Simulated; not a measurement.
# C7H7N: results and run times by method

C7H7N (SMILES CC1=CCC(C#N)=C1) has 15 atoms, and is taken here as neutral and with spin multiplicity 1. A run at the CCSD(T)/def2-SVP level (147 basis functions) needed 53 s, on 2 threads of an Intel Xeon at 2.7 GHz.

Neighbour distances: C–N 1.16 Å, C–C 1.36 to 1.51 Å, C–H 1.09 to 1.11 Å. Single points, run with an electronic-structure code. Each one ran with 2 threads of an Intel Xeon at 2.7 GHz.
- MP2 (def2-TZVPP, 346 functions; 8 frozen orbitals): 23 s; energy −324.98586 hartree, correlation energy −1.30291 hartree
- CCSD(T) (def2-SVP, 147 functions; 8 frozen orbitals): 53 s; energy −324.50085 hartree, correlation energy −1.17554 hartree

No ratio is drawn from the two times, since the runs differ in settings.

Another geometry was used too. Neighbour distances: C–N 1.15 Å, C–C 1.35 to 1.50 Å, C–H 1.07 to 1.09 Å. Single point, computed with an electronic-structure code. Settings: def2-SVP (147 functions); no search from other starts. r²SCAN-D4 took 2.8 s on 2 threads of an Intel Xeon at 2.7 GHz. Result: energy −325.23502 hartree, HOMO–LUMO gap 3.55 eV.

The CCSD(T)/def2-SVP run was launched with `dft run input.yaml --threads 2 --pin off --max-ram 5220MiB --events-out events.jsonl --progress --plain --runs-dir runs`.

Each time is the wall time of a single run on a shared host, where other jobs can slow it. The times of the program are those of a development build of December 2026. Unless noted, its times include a search for a lower state from other starts. The results hold for the settings shown, and need not be converged.
